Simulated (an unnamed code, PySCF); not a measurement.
# How long does CCSD(T) take for C6H5BrS?

C6H5BrS (SMILES Sc1ccccc1Br) has 13 atoms, and is taken here as neutral and with spin multiplicity 1. A run at the CCSD(T)/def2-SVP level (159 basis functions) took 37 s in the unnamed code, on 2 threads of an Intel Xeon 6975P-C (Granite Rapids).

Neighbour distances include: C–Br 1.92 Å, C–S 1.76 Å, C–C 1.38 to 1.39 Å, S–H 1.33 Å. TDDFT calculations with polarisability, computed with PySCF 2.14.0 (with in-house routines). Settings: def2-SVPD (228 functions); density fitting. Each run used 1 thread of an Arm Neoverse V1.

| Method | Lowest singlet excitation (eV) | HOMO–LUMO gap (eV) | Notes |
| --- | --- | --- | --- |
| BP86 | 4.14 | 3.97 | 6 singlets and 2 triplets |
| PBE0 | 4.75 | 5.83 | 6 singlets and 2 triplets; also fields on a grid |

Another geometry was used too. Neighbour distances include: C–Br 1.89 Å, C–S 1.76 Å, C–C 1.39 to 1.41 Å, S–H 1.35 Å. Single points, computed with the unnamed code. Each run used 2 threads of an Intel Xeon 6975P-C (Granite Rapids).

| Method | Basis | Energy (hartree) | Correlation energy (hartree) | Wall time | Notes |
| --- | --- | --- | --- | --- | --- |
| MP2 | def2-TZVPP (346 functions) | −3201.55062 | −1.40149 | 20 s | 20 frozen orbitals |
| CCSD(T) | def2-SVP (159 functions) | −3200.67934 | −1.23476 | 37 s | 20 frozen orbitals |

No cost ratio is given, since the runs differ in settings.

Neighbour distances include: C–Br 1.92 Å, C–S 1.76 Å, C–C 1.38 to 1.39 Å, S–H 1.33 Å. Single point, computed with the unnamed code. Settings: def2-SVP (159 functions); no search from other starts. r²SCAN-D4 took 3.6 s on 4 threads of an Arm Neoverse V1. Result: energy −3203.22399 hartree.

The CCSD(T)/def2-SVP run was launched with `dft run input.yaml --threads 2 --pin off --max-ram 5220MiB --events-out events.jsonl --progress --plain --runs-dir runs`.

Times are wall-clock times, each measured once on a host shared with other jobs, which makes it rough. The unnamed code was a development build of December 2026, and later builds may differ in speed. Unless noted, its times include a search for a lower state from other starts. The results hold for the settings shown, and need not be converged.
